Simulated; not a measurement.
# BaS: results and run times by method

The system is a periodic cell of composition BaS. A run at the HSE06 level (64 atoms, 1×1×1 shifted k mesh) took 60 s, on one NVIDIA GB300 GPU and 8 threads of an Arm Neoverse V2. Every run below took under five minutes.

Cell: 64 atoms, space group Fm-3m, edges of 12.664 Å, angles of 90°, 31.74 Å³ per atom. Single points with forces, populations and analysis of states, computed with an electronic-structure code. Settings: a 1×1×1 shifted k mesh; no spin polarisation; symmetry off. Each one ran with one NVIDIA GB300 GPU and 8 threads of an Arm Neoverse V2.

| Method | Basis | Gap (eV) | Wall time | Notes |
| --- | --- | --- | --- | --- |
| PBEsol | PAW, 420 eV | 2.63 | 13 s | also stress |
| r²SCAN | PAW, 500 eV | 3.09 | 16 s |  |
| HSE06 | PAW, 420 eV | 3.69 | 60 s |  |

No ratio to PBEsol is drawn for r²SCAN or HSE06, since the runs differ in settings. The gap is 1.06 eV wider with HSE06 than with PBEsol.

The HSE06 run was launched with `dft run in.yaml --threads 8 --pin off --max-ram 118750MiB --runs-dir r --events-out ev --progress --plain --backend cuda --devices 0,`.

Times are wall-clock times, each measured once on a host shared with other jobs, which makes it rough. Other jobs may have used the GPU too. The times of the program are those of a development build of December 2026. Gaps are read on the k mesh, which can miss the band edges. The results hold for the settings shown, and need not be converged.
